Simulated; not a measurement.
# BaHg2Pb at 2 levels of theory: results, times and hardware

The system is a crystal of composition BaHg2Pb. A relaxation of cell and atoms at the r²SCAN level (4 atoms, 10×10×10 k mesh) finished in 91 s, on 1 thread of an Arm Neoverse V1.

Starting cell: 4 atoms, space group Fm-3m, edges of 5.586 Å, angles of 60°, 30.81 Å³ per atom. Relaxations of cell and atoms, run with an electronic-structure code. Settings: a 10×10×10 k mesh; no spin polarisation. Hardware for each run: 1 thread of an Arm Neoverse V1.

| Method | Basis | Relaxed volume (Å³/atom) | Gap (eV) | Wall time |
| --- | --- | --- | --- | --- |
| PBE | PAW, 420 eV | 31.31 | none | 42 s |
| r²SCAN | PAW, 500 eV | 30.48 | none | 91 s |

No cost ratio is given, since the runs differ in settings.

The r²SCAN run was launched with `dft run input.yaml --threads 1 --pin off --max-ram 2560MiB --backend cpu --events-out ev --progress --plain --runs-dir out`.

Times are wall-clock times, each measured once on a shared host, where other jobs can slow it. The times of the program are those of a development build of December 2026. Results belong to these settings; their convergence is not shown here.
